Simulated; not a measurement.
# The cost of calculations on GeH2F

GeH2F has 4 atoms, and is taken here with a charge of +1 and with spin multiplicity 1. A run at the CCSD(T)/def2-TZVPP level (107 basis functions) needed 6.0 s, on 2 threads of an Arm Neoverse V1. Every run below took under ten seconds.

Neighbour distances: Ge–F 2.15 Å, Ge–H 1.59 Å, F–H 0.94 Å. Single points, run with an electronic-structure code. Settings: def2-TZVPP (107 functions). Each run used 2 threads of an Arm Neoverse V1.
- PBE-D4: 0.75 s; energy −2177.35601 hartree
- r²SCAN-D4: 1.7 s; energy −2177.70573 hartree
- B3LYP-D4: 0.95 s; energy −2177.82081 hartree
- PBE0-D4: 0.90 s; energy −2177.40612 hartree, HOMO–LUMO gap 4.81 eV
- ωB97M-V: 3.5 s; energy −2177.62560 hartree
- CCSD(T) (10 frozen orbitals): 6.0 s; energy −2176.21743 hartree, correlation energy −0.49903 hartree

At the same numerical settings on the same kind of machine, ωB97M-V took about 2.0 times as long as r²SCAN-D4, and CCSD(T) about 3.5 times. No ratio to r²SCAN-D4 is drawn for B3LYP-D4 or PBE0-D4, because of a very short run.

The CCSD(T) run was launched with `dft run in.yaml --threads 2 --pin off --events-out ev --progress --plain --max-ram 4352MiB`.

Times are wall-clock times, each measured once on a shared host, where other jobs can slow it. The program was a development build of December 2026, and later builds may differ in speed. Unless noted, its times include a search for a lower state from other starts. The results hold for the settings shown, and need not be converged.
